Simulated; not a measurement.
Be31NiSe32: results and run times by method

The system is a supercell of composition Be31NiSe32 with a charge of −1 per cell. A run at the HSE06 level (64 atoms, 1×1×1 shifted k mesh) finished in 48 s, on one NVIDIA GB200 GPU and 8 threads of an Arm Neoverse V2. Every run below took under a minute.

Cell: 64 atoms, edges of 10.258 Å, angles of 90°, 16.86 Å³ per atom. Single point with forces, populations and analysis of states, computed with an electronic-structure code. Settings: plane waves to 420 eV with PAW; a 1×1×1 shifted k mesh; spin-polarised; symmetry off. HSE06 took 48 s on one NVIDIA GB200 GPU and 8 threads of an Arm Neoverse V2. Result: largest force 0.530 eV/Å.

At one k point in this cell, the results of HSE06 may be off. The forces show that the atoms are well away from equilibrium.

Starting cell: 64 atoms, edges of 10.258 Å, angles of 90°, 16.86 Å³ per atom. Its atoms' positions may differ from those above. Relaxation of the atoms, computed with an electronic-structure code. Further output: populations. Settings: plane waves to 420 eV with PAW; a 1×1×1 shifted k mesh; spin-polarised; symmetry off. PBEsol took 9.9 s on one NVIDIA GB200 GPU and 8 threads of an Arm Neoverse V2. Result: no gap, net moment 1.00 μB.

The HSE06 run was launched with:
    dft run in.yaml --threads 8 --pin off --max-ram 118750MiB --runs-dir r --events-out ev --progress --plain --backend cuda --devices 0, --max-vram 170GiB

Times are wall-clock times, each measured once on a host shared with other jobs, which makes it rough. Other jobs may have used the GPU too. The times of the program are those of a development build of December 2026. With spin, its times can include a search for a lower state. The 1×1×1 mesh is coarse, and a denser one would cost more. The results hold for the settings shown, and need not be converged.
